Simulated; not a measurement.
# C4H10OSi at 3 levels of theory: results, times and hardware

C4H10OSi (SMILES CC[SiH](C)C=O) has 16 atoms, and is taken here as neutral and with spin multiplicity 1. A run at the CCSD(T)/def2-SVP level (138 basis functions) needed 25 s, on 2 threads of an Intel Xeon Platinum 8375C (Ice Lake).

Neighbour distances include: Si–C 1.87 to 1.94 Å, C–O 1.22 Å, C–C 1.53 Å, Si–H 1.50 Å. Single points, computed with an electronic-structure code. Hardware for each run: 2 threads of an Intel Xeon Platinum 8375C (Ice Lake).

| Method | Basis | Energy (hartree) | Correlation energy (hartree) | Wall time | Notes |
| --- | --- | --- | --- | --- | --- |
| MP2 | def2-TZVPP (337 functions) | −522.22914 | −1.04300 | 12 s | 10 frozen orbitals |
| CCSD(T) | def2-SVP (138 functions) | −521.76107 | −0.94333 | 25 s | 10 frozen orbitals |

No cost ratio is given, since the runs differ in settings.

Another geometry was used too. Neighbour distances include: Si–C 1.90 to 1.93 Å, C–O 1.21 Å, C–C 1.53 Å, Si–H 1.47 Å. Single point, run with an electronic-structure code. Settings: def2-SVP (138 functions); no search from other starts. r²SCAN-D4 took 2.2 s on 2 threads of an Intel Xeon Platinum 8375C (Ice Lake). Result: energy −522.72231 hartree, HOMO–LUMO gap 3.26 eV.

The CCSD(T)/def2-SVP run was launched with `dft run input.yaml --threads 2 --pin off --max-ram 5220MiB --events-out events.jsonl --progress --plain --runs-dir runs`.

Times are wall-clock times, each measured once on a host shared with other jobs, which makes it rough. The program was a development build of December 2026, and later builds may differ in speed. Unless noted, its times include a search for a lower state from other starts. Results belong to these settings; their convergence is not shown here.
